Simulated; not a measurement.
# NHSe: results and run times by method

NHSe has 3 atoms, and is taken here as neutral and with spin multiplicity 1. A run at the CCSD(T)/def2-QZVPP level (176 basis functions) finished in 45 s, on 1 thread of an Arm Neoverse N1. Every run below took under a minute.

Neighbour distances: N–Se 1.65 Å, Se–H 1.54 Å. Single points, run with an electronic-structure code.

| Method | Basis | Energy (hartree) | Correlation energy (hartree) | Wall time | Hardware | Notes |
| --- | --- | --- | --- | --- | --- | --- |
| PBE | cc-pVDZ (46 functions) | −2456.33402 | – | 3.2 s | 1 thread, AMD EPYC 7R13 (Zen 3) | unrestricted |
| B97M-V | cc-pVDZ (46 functions) | −2456.30288 | – | 13 s | 1 thread, AMD EPYC 7R13 (Zen 3) | unrestricted |
| r²SCAN | cc-pVDZ (46 functions) | −2456.71080 | – | 7.0 s | 1 thread, AMD EPYC 7R13 (Zen 3) | unrestricted |
| HF | cc-pVDZ (46 functions) | −2454.72862 | – | 2.4 s | 1 thread, AMD EPYC 7R13 (Zen 3) | unrestricted |
| B3LYP | cc-pVDZ (46 functions) | −2456.78640 | – | 3.4 s | 1 thread, AMD EPYC 7R13 (Zen 3) | unrestricted |
| PBE0 | cc-pVDZ (46 functions) | −2456.40191 | – | 3.4 s | 1 thread, AMD EPYC 7R13 (Zen 3) | unrestricted |
| ωB97M-V | cc-pVDZ (46 functions) | −2456.59219 | – | 17 s | 1 thread, AMD EPYC 7R13 (Zen 3) | unrestricted |
| B2PLYP | cc-pVDZ (46 functions) | −2456.26784 | – | 4.1 s | 1 thread, AMD EPYC 7R13 (Zen 3) | 15 frozen orbitals; unrestricted |
| RPA@PBE | cc-pVDZ (46 functions) | −2455.13726 | −0.45638 | 4.6 s | 1 thread, AMD EPYC 7R13 (Zen 3) | 15 frozen orbitals; unrestricted |
| CCSD(T) | cc-pVDZ (46 functions) | −2455.02228 | −0.31217 | 1.3 s | 1 thread, AMD EPYC 7R13 (Zen 3) | 15 frozen orbitals |
| CCSD(T) | def2-QZVPP (176 functions) | −2455.23344 | −0.41640 | 45 s | 1 thread, Arm Neoverse N1 | 15 frozen orbitals |
| CCSDT(Q) | cc-pVDZ (46 functions) | −2455.02475 | −0.31463 | 6.5 s | 1 thread, AMD EPYC 7R13 (Zen 3) | 15 frozen orbitals |
| CCSDTQ | cc-pVDZ (46 functions) | −2455.02439 | −0.31427 | 30 s | 1 × NVIDIA H100 + 2 threads, AMD EPYC 7R13 (Zen 3) | 15 frozen orbitals |

No ratio to PBE/cc-pVDZ is drawn for the higher levels, because of different hardware or settings or searches for a lower state. ⟨S²⟩ of the unrestricted determinant reaches 0.83, against 0.00 for a pure spin state. CCSDTQ/cc-pVDZ lies 2.11 millihartree below CCSD(T)/cc-pVDZ. The T1 diagnostic reaches 0.047, so coupled cluster is less dependable here than usual. A busy host probably lengthened the run of CCSDTQ/cc-pVDZ.

The CCSD(T)/def2-QZVPP run was launched with `dft run in.yaml --threads 1 --pin off --events-out ev --progress --plain --max-ram 2393MiB`.

Times are wall-clock times, each measured once on a host shared with other jobs, which makes it rough. Other jobs may have used the GPU too. The program was a development build of December 2026, and later builds may differ in speed. Unless noted, its times include a search for a lower state from other starts. Results belong to these settings; their convergence is not shown here.
